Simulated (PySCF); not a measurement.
# C5H11BS at 2 levels of theory: results, times and hardware

C5H11BS (SMILES CSC1BCCC1) has 18 atoms, and is taken here as neutral and with spin multiplicity 1. An NMR calculation at the PBE0/pcSseg-1 level (181 basis functions) needed 22 s in PySCF, on 1 thread of an Arm Neoverse V1. Every run below took under a minute.

Neighbour distances include: C–S 1.80 to 1.81 Å, C–C 1.53 to 1.54 Å, B–C 1.56 to 1.57 Å, C–H 1.10 to 1.12 Å. NMR calculations, computed with PySCF 2.14.0 (with in-house routines). Settings: pcSseg-1 (181 functions); density fitting. Each run used 1 thread of an Arm Neoverse V1.
- KT2: 34 s; mean C shielding 146.7 ppm, mean H shielding 28.79 ppm, HOMO–LUMO gap 3.10 eV
- PBE0 (continuum solvent, cyclohexane): 22 s; mean C shielding 149.5 ppm, mean H shielding 28.94 ppm, HOMO–LUMO gap 5.40 eV

No ratio is drawn from the two times, since the runs differ in settings.

Each time is the wall time of a single run on a shared host, where other jobs can slow it. The results hold for the settings shown, and need not be converged.
